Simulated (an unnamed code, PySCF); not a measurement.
# How long does CCSD(T) take for C2H6O3Si?

C2H6O3Si (SMILES C=C[Si](O)(O)O) has 12 atoms, and is taken here as neutral and with spin multiplicity 1. A run at the CCSD(T)/def2-TZVPP level (281 basis functions) finished in 6.3 min in the unnamed code, on 4 threads of an Arm Neoverse V1.

Neighbour distances include: Si–O 1.63 to 1.64 Å, Si–C 1.85 Å, C–C 1.33 Å, O–H 0.96 Å. Single points, computed with the unnamed code. Hardware for each run: 4 threads of an Arm Neoverse V1.

| Method | Basis | Energy (hartree) | Correlation energy (hartree) | HOMO–LUMO gap (eV) | Dipole (D) | Wall time | Notes |
| --- | --- | --- | --- | --- | --- | --- | --- |
| LDA | def2-TZVPP (281 functions) | −591.77383 | – | 5.35 | – | 1.6 s |  |
| revPBE-D4 | def2-TZVPP (281 functions) | −595.14169 | – | 5.42 | – | 2.5 s |  |
| B97M-V | def2-TZVPP (281 functions) | −595.14196 | – | 5.90 | – | 11 s |  |
| r²SCAN-D4 | def2-TZVPP (281 functions) | −595.10293 | – | 5.86 | 1.26 | 6.0 s | also forces |
| HSE06-D4 | def2-TZVPP (281 functions) | −594.80729 | – | 6.82 | – | 4.0 s |  |
| PBE0-D4 | def2-TZVPP (281 functions) | −594.82892 | – | 7.61 | – | 3.8 s |  |
| ωB97X-V | def2-TZVPP (281 functions) | −595.13525 | – | 12.24 | – | 10 s |  |
| B2PLYP | def2-TZVPP (281 functions) | −594.95215 | – | – | – | 7.5 s | 10 frozen orbitals |
| MP2 | def2-QZVPP (535 functions) | −594.32876 | −1.24569 | – | – | 34 s | 10 frozen orbitals |
| RPA@PBE | def2-TZVPP (281 functions) | −594.80178 | −1.81071 | – | – | 7.5 s | 10 frozen orbitals |
| CCSD(T) | def2-TZVPP (281 functions) | −594.28882 | −1.22985 | – | – | 6.3 min | 10 frozen orbitals |

At the same numerical settings on the same kind of machine, B2PLYP/def2-TZVPP took about 4.7 times as long as LDA/def2-TZVPP, RPA@PBE/def2-TZVPP about 4.7 times and CCSD(T)/def2-TZVPP about 240 times. No ratio to LDA/def2-TZVPP is drawn for r²SCAN-D4/def2-TZVPP or MP2/def2-QZVPP, since the runs differ in settings.

Another geometry was used too. Neighbour distances include: Si–O 1.64 to 1.65 Å, Si–C 1.84 Å, C–C 1.33 Å, O–H 0.96 Å. Single points, run with PySCF 2.14.0. Settings: density fitting. Hardware for each run: 2 threads of an AMD EPYC 9R45 (Zen 5).

| Method | Basis | Energy (hartree) | Correlation energy (hartree) | HOMO–LUMO gap (eV) | Dipole (D) | Notes |
| --- | --- | --- | --- | --- | --- | --- |
| PBE-D4 | def2-TZVPP (281 functions) | −594.79170 | – | 5.33 | 1.16 |  |
| r²SCAN-D4 | def2-TZVPP (281 functions) | −595.10324 | – | 5.80 | 1.18 |  |
| PBE0-D4 | def2-TZVPP (281 functions) | −594.82921 | – | 7.56 | 1.18 |  |
| PBE-QIDH | def2-TZVPP (281 functions) | −594.70082 | – | – | – | 10 frozen orbitals |
| MP2 | def2-TZVPP (281 functions) | −594.21450 | −1.15544 | – | – | 10 frozen orbitals |
| CCSD(T) | def2-TZVP (228 functions) | −594.26522 | −1.21202 | – | – | 10 frozen orbitals |

The CCSD(T)/def2-TZVPP run was launched with `dft run in.yaml --threads 4 --pin off --events-out ev --progress --plain --max-ram 10444MiB`.

Each time is the wall time of a single run on a shared host, where other jobs can slow it. The times of the unnamed code are those of a development build of December 2026. Unless noted, its times include a search for a lower state from other starts. Results belong to these settings; their convergence is not shown here.
